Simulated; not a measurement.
# How long does MP2 take for AlGeH2O?

AlGeH2O has 5 atoms, and is taken here as neutral and with spin multiplicity 2. A run at the MP2/def2-SVP level (74 basis functions) took 1.5 s, on 1 thread of an Arm Neoverse V1. Every run below took under ten seconds.

Neighbour distances include: Al–Ge 2.43 Å, Ge–O 1.89 Å, Al–O 1.71 Å, Ge–H 1.58 Å. Single points, run with an electronic-structure code. Settings: def2-SVP (74 functions); unrestricted. Each one ran with 1 thread of an Arm Neoverse V1.

| Method | Energy (hartree) | Correlation energy (hartree) | Wall time | Notes |
| --- | --- | --- | --- | --- |
| PBE | −2394.91507 | – | 2.9 s |  |
| HF | −2392.88909 | – | 1.4 s |  |
| B3LYP | −2395.51021 | – | 4.2 s |  |
| MP2 | −2393.34538 | −0.45630 | 1.5 s | 15 frozen orbitals |

No ratio to PBE is drawn for B3LYP or MP2, because of different settings or searches for a lower state.

The MP2 run was launched with `dft run in.yaml --threads 1 --pin off --max-ram 3480MiB --events-out events.jsonl --progress --plain --runs-dir runs`.

Each time is the wall time of a single run on a host shared with other jobs, which makes it rough. The times of the program are those of a development build of December 2026. Unless noted, its times include a search for a lower state from other starts. Results belong to these settings; their convergence is not shown here.
